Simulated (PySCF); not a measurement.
The cost of calculations on C3H13BGeSi

C3H13BGeSi (SMILES CB(C)[SiH2][CH2][GeH3]) has 19 atoms, and is taken here as neutral and with spin multiplicity 1. An NMR calculation at the PBE0/pcSseg-1 level (198 basis functions) needed 36 s in PySCF, on 1 thread of an Arm Neoverse V2. Every run below took under a minute.

Neighbour distances include: Ge–C 1.96 Å, Si–C 1.90 Å, B–Si 2.04 Å, B–C 1.57 Å. NMR calculations, computed with PySCF 2.14.0 (with in-house routines). Settings: pcSseg-1 (198 functions); density fitting. Each run used 1 thread of an Arm Neoverse V2.

Method  Mean C shielding (ppm)  Mean H shielding (ppm)  HOMO–LUMO gap (eV)  Wall time  Notes
KT3     171.5                   29.23                   4.13                40 s
PBE0    174.1                   29.11                   6.13                36 s       continuum solvent, tetrahydrofuran

No ratio is drawn from the two times, since the runs differ in settings.

Each time is the wall time of a single run on a shared host, where other jobs can slow it. The results hold for the settings shown, and need not be converged.
